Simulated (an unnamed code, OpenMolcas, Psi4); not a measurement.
SiNH2F2 at 15 levels of theory: results, times and hardware

SiNH2F2 (SMILES [NH][SiH](F)F) has 6 atoms, and is taken here as neutral and with spin multiplicity 2. A run at the CCSD(T)/def2-SVPD level (106 basis functions) took 69 s in the unnamed code, on 1 thread of an AMD EPYC 9R45 (Zen 5).

Neighbour distances: Si–F 1.61 to 1.62 Å, Si–N 1.75 Å, Si–H 1.47 Å, N–H 1.03 Å. Single points, run with the unnamed code. Settings: def2-TZVP (142 functions); unrestricted. Each one ran with 1 thread of an Arm Neoverse V2.

Method   Energy (hartree)  Correlation energy (hartree)  Wall time  Notes
PBE      −544.93530        –                             7.2 s
SVWN5    −542.46517        –                             3.3 s
r²SCAN   −545.21093        –                             16 s
HF       −543.66994        –                             9.3 s
B3LYP    −545.36730        –                             9.3 s
PBE0-D4  −544.96920        –                             8.4 s
ωB97M-V  −545.25896        –                             35 s
B2PLYP   −545.08063        –                             14 s       8 frozen orbitals
MP2      −544.44619        −0.77625                      6.9 s      8 frozen orbitals
RPA@PBE  −544.83395        −1.22020                      11 s       8 frozen orbitals

No ratio to PBE is drawn for the higher levels, because of searches for a lower state.

Another geometry was used too. Neighbour distances: Si–F 1.58 to 1.59 Å, Si–N 1.73 Å, Si–H 1.47 Å, N–H 1.02 Å. Single points, run with Psi4 1.11. Settings: def2-SVPD (106 functions); unrestricted.

Method      Energy (hartree)  Correlation energy (hartree)  Dipole (D)  Notes
PBE         −544.52516        –                             1.81        also forces
M06-L       −544.89431        –                             1.87        also forces
HF          −543.24950        –                             2.09        also forces
PBE0        −544.55655        –                             1.92        also forces
DSD-PBEP86  −544.22710        –                             –           8 frozen orbitals; density fitting for correlation
MP2         −543.87291        −0.62341                      –           8 frozen orbitals
MP3         −543.88810        −0.63860                      –           8 frozen orbitals

The geometry is the same as just above. Single points, computed with the unnamed code. Settings: def2-SVPD (106 functions); unrestricted. Each run used 1 thread of an AMD EPYC 9R45 (Zen 5).

Method   Energy (hartree)  Correlation energy (hartree)  Wall time  Notes
PBE      −544.52516        –                             6.0 s
CCSD(T)  −543.91427        −0.66477                      69 s       8 frozen orbitals

No cost ratio is given, since the runs differ in settings.

The geometry is the same as just above. Single points, run with OpenMolcas 26.06. Settings: def2-SVPD (106 functions); unrestricted. Each one ran with 1 thread of an Intel Xeon 6975P-C (Granite Rapids).

Method  Energy (hartree)  Dipole (D)  Notes
PBE     −544.52516        1.81        also forces
r²SCAN  −544.79510        1.85
HF      −543.24950        2.09        also forces
PBE0    −544.55655        1.92        also forces

On like hardware and at like settings, PBE0 took about as long as PBE. No ratio to PBE is drawn for r²SCAN, since the runs differ in settings.

The CCSD(T)/def2-SVPD run was launched with:
    dft run job.yaml --threads 1 --pin off --max-ram 3480MiB --events-out events.jsonl --progress --plain --runs-dir runs

Times are wall-clock times, each measured once on a shared host, where other jobs can slow it. The times of the unnamed code are those of a development build of December 2026. Unless noted, its times include a search for a lower state from other starts. The results hold for the settings shown, and need not be converged.
